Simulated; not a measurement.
How long does CCSD(T) take for C3H8Ge?

C3H8Ge has 12 atoms, and is taken here with a charge of +1 and with spin multiplicity 2. A run at the CCSD(T)/def2-SVP level (114 basis functions) needed 61 s, on 2 threads of an Arm Neoverse V1. Every run below took under five minutes.

Neighbour distances: Ge–C 1.95 to 2.29 Å, C–C 1.42 Å, Ge–H 1.54 Å, C–H 1.09 Å. Single points, run with an electronic-structure code. Settings: unrestricted. Hardware for each run: 2 threads of an Arm Neoverse V1.

Method   Basis                       Energy (hartree)  Correlation energy (hartree)  Wall time  Notes
PBE0     def2-TZVPD (237 functions)  −2195.44765       –                             16 s       also forces
MP2      def2-TZVPP (253 functions)  −2194.11906       −0.73821                      14 s       12 frozen orbitals
CCSD(T)  def2-SVP (114 functions)    −2193.67456       −0.69312                      61 s       12 frozen orbitals

No ratio to PBE0/def2-TZVPD is drawn for MP2/def2-TZVPP or CCSD(T)/def2-SVP, since the runs differ in settings.

The CCSD(T)/def2-SVP run was launched with:
    dft run input.yaml --threads 2 --pin off --max-ram 4350MiB --events-out events.jsonl --progress --plain --runs-dir runs

Times are wall-clock times, each measured once on a shared host, where other jobs can slow it. The program was a development build of December 2026, and later builds may differ in speed. Unless noted, its times include a search for a lower state from other starts. The results hold for the settings shown, and need not be converged.
